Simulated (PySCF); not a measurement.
What B97-2 and PBE0 cost for C8H16OP

C8H16OP (SMILES CCC[PH+]1CCC(=O)CC1) has 26 atoms, and is taken here with a charge of +1 and with spin multiplicity 1. An NMR calculation at the PBE0/pcSseg-1 level (257 basis functions) needed 70 s in PySCF, on 1 thread of an Arm Neoverse V1. Every run below took under five minutes.

Neighbour distances include: C–P 1.80 to 1.81 Å, C–O 1.20 Å, C–C 1.52 to 1.53 Å, P–H 1.41 Å. NMR calculations, computed with PySCF 2.14.0 (with in-house routines). Settings: pcSseg-1 (257 functions); density fitting. Each run used 1 thread of an Arm Neoverse V1.

Method  Mean C shielding (ppm)  Mean H shielding (ppm)  HOMO–LUMO gap (eV)  Wall time  Notes
B97-2   137.7                   29.01                   6.09                65 s
PBE0    136.3                   28.86                   6.66                70 s       continuum solvent, tetrahydrofuran

No cost ratio is given, since the runs differ in settings.

Times are wall-clock times, each measured once on a host shared with other jobs, which makes it rough. The results hold for the settings shown, and need not be converged.
